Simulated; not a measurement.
# What LDA and CCSD(T) cost for AsS

AsS (SMILES S=[As]) has 2 atoms, and is taken here as neutral and with spin multiplicity 2. A run at the CCSD(T)/def2-QZVPP level (159 basis functions) finished in 6.0 s, on one NVIDIA H100 GPU and 2 threads of an AMD EPYC 7R13 (Zen 3). Every run below took under ten seconds.

Neighbour distances: As–S 2.01 Å. Single points, computed with an electronic-structure code. Settings: unrestricted.

| Method | Basis | Energy (hartree) | Correlation energy (hartree) | Dipole (D) | Wall time | Hardware | Notes |
| --- | --- | --- | --- | --- | --- | --- | --- |
| LDA | def2-TZVPP (90 functions) | −2629.41731 | – | – | 1.1 s | 2 threads, AMD EPYC 7R13 (Zen 3) |  |
| BLYP-D4 | def2-TZVPP (90 functions) | −2634.13356 | – | – | 1.9 s | 2 threads, AMD EPYC 7R13 (Zen 3) |  |
| B97M-V | def2-TZVPP (90 functions) | −2633.55206 | – | – | 4.2 s | 2 threads, AMD EPYC 7R13 (Zen 3) |  |
| r²SCAN-D4 | def2-TZVPP (90 functions) | −2634.03384 | – | 1.16 | 3.9 s | 2 threads, AMD EPYC 7R13 (Zen 3) | also forces |
| CAM-B3LYP-D4 | def2-TZVPP (90 functions) | −2634.20051 | – | – | 2.9 s | 2 threads, AMD EPYC 7R13 (Zen 3) |  |
| HSE06-D4 | def2-TZVPP (90 functions) | −2633.65451 | – | – | 2.6 s | 2 threads, AMD EPYC 7R13 (Zen 3) |  |
| PBE0-D4 | def2-TZVPP (90 functions) | −2633.65967 | – | – | 1.9 s | 2 threads, AMD EPYC 7R13 (Zen 3) |  |
| B2PLYP | def2-TZVPP (90 functions) | −2633.57545 | – | – | 3.1 s | 2 threads, AMD EPYC 7R13 (Zen 3) | 14 frozen orbitals |
| RPA@PBE | def2-TZVPP (90 functions) | −2632.34710 | −0.64064 | – | 1.8 s | 2 threads, AMD EPYC 7R13 (Zen 3) | 14 frozen orbitals |
| CCSD(T) | def2-TZVPP (90 functions) | −2632.18062 | −0.43407 | – | 8.0 s | 2 threads, AMD EPYC 7R13 (Zen 3) | 14 frozen orbitals |
| CCSD(T) | def2-QZVPP (159 functions) | −2632.51662 | −0.71311 | – | 6.0 s | 1 × NVIDIA H100 + 2 threads, AMD EPYC 7R13 (Zen 3) | 14 frozen orbitals |

No ratio to LDA/def2-TZVPP is drawn for the higher levels, because of different hardware or settings or searches for a lower state. ⟨S²⟩ of the unrestricted determinant reaches 1.19, against 0.75 for a pure spin state. The T1 diagnostic reaches 0.055, so coupled cluster is less dependable here than usual.

The CCSD(T)/def2-QZVPP run was launched with `dft run in.yaml --threads 2 --pin off --events-out ev --progress --plain --max-ram 32768MiB --backend cuda --devices 0, --max-vram 18GiB`.

Each time is the wall time of a single run on a host shared with other jobs, which makes it rough. Other jobs may have used the GPU too. The times of the program are those of a development build of December 2026. Unless noted, its times include a search for a lower state from other starts. The results hold for the settings shown, and need not be converged.
